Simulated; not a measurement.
# Ga3As4 at 5 levels of theory: results, times and hardware

Ga3As4 has 7 atoms, and is taken here as neutral and with spin multiplicity 4, which need not be its ground state. A run at the MP2/def2-SVP level (224 basis functions) finished in 63 s, on 4 threads of an Intel Xeon at 2.5 GHz, building on an earlier run. Every run below took under five minutes.

Neighbour distances: As–As 2.44 to 2.60 Å, Ga–As 2.54 to 2.85 Å, Ga–Ga 2.79 to 2.99 Å. Single points, run with an electronic-structure code. Settings: def2-SVP (224 functions); unrestricted; no search from other starts; started from an earlier run. Each one ran with 4 threads of an Intel Xeon at 2.5 GHz.
- PBE-D4: 14 s; energy −14714.22150 hartree
- r²SCAN-D4: 44 s; energy −14716.36159 hartree
- HF: 56 s; energy −14704.78422 hartree
- PBE0-D4: 45 s; energy −14714.56771 hartree
- MP2 (63 frozen orbitals): 63 s; energy −14706.33209 hartree, correlation energy −1.54788 hartree

No ratio to PBE-D4 is drawn for r²SCAN-D4, PBE0-D4 or MP2, because of a start from an earlier run.

The MP2 run was launched with `dft run in.yaml --threads 4 --pin off --events-out ev --progress --plain --max-ram 6963MiB`.

Each time is the wall time of a single run on a host shared with other jobs, which makes it rough. The times of the program are those of a development build of December 2026. The results hold for the settings shown, and need not be converged.
